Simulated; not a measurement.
# How long does r²SCAN take for SnSi2H5OF?

SnSi2H5OF (SMILES F[SiH2]O[SiH]=[SnH2]) has 10 atoms, and is taken here as neutral and with spin multiplicity 1. A run at the r²SCAN-D4/def2-SVP level (115 basis functions) needed 2.6 s, on 2 threads of an Intel Xeon Platinum 8259CL (Cascade Lake). Every run below took under ten seconds.

Neighbour distances include: Sn–Si 2.55 Å, Si–F 1.60 Å, Si–O 1.61 to 1.62 Å, Sn–H 1.78 to 1.80 Å. Single points, computed with an electronic-structure code. Each run used 2 threads of an Intel Xeon Platinum 8259CL (Cascade Lake).

| Method | Basis | Energy (hartree) | HOMO–LUMO gap (eV) | Wall time | Notes |
| --- | --- | --- | --- | --- | --- |
| r²SCAN-D4 | def2-SVP (115 functions) | −971.04594 | 2.08 | 2.6 s | no search from other starts; core potential |
| HF | STO-3G (60 functions) | −6709.25782 | – | 0.85 s |  |

No ratio is drawn from the two times, since the runs differ in settings.

The r²SCAN-D4/def2-SVP run was launched with `dft run input.yaml --threads 2 --pin off --max-ram 4350MiB --events-out events.jsonl --progress --plain --runs-dir runs`.

Times are wall-clock times, each measured once on a host shared with other jobs, which makes it rough. The times of the program are those of a development build of December 2026. Unless noted, its times include a search for a lower state from other starts. Results belong to these settings; their convergence is not shown here.
